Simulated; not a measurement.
Timings for Si3Se3: PBE, RPA@PBE and more

Si3Se3 has 6 atoms, and is taken here with a charge of −1 and with spin multiplicity 2. A run at the RPA@PBE/def2-TZVPD level (300 basis functions) took 28 s, on 4 threads of an Arm Neoverse V1, building on an earlier run.

Neighbour distances: Si–Se 2.16 to 2.51 Å, Si–Si 2.38 to 2.74 Å. Single points, computed with an electronic-structure code. Settings: def2-TZVPD (300 functions); unrestricted; no search from other starts; started from an earlier run. Each run used 4 threads of an Arm Neoverse V1.

Method      Energy (hartree)  Correlation energy (hartree)  Wall time  Notes
PBE-D4      −8071.89069       –                             17 s       also forces
revPBE-D4   −8072.64417       –                             17 s
B97M-V      −8071.83405       –                             57 s
r²SCAN-D4   −8073.27311       –                             36 s
PBE0-D4     −8072.18041       –                             31 s
r²SCAN0-D4  −8073.23239       –                             51 s
MP2         −8067.63726       −1.12888                      43 s       42 frozen orbitals
RPA@PBE     −8068.14691       −1.74354                      28 s       42 frozen orbitals

No ratio to PBE-D4 is drawn for the higher levels, since the runs differ in settings. ⟨S²⟩ of the unrestricted determinant reaches 0.94, against 0.75 for a pure spin state.

The RPA@PBE run was launched with:
    dft run in.yaml --threads 4 --pin off --events-out ev --progress --plain --max-ram 4787MiB

Times are wall-clock times, each measured once on a shared host, where other jobs can slow it. The times of the program are those of a development build of December 2026. Results belong to these settings; their convergence is not shown here.
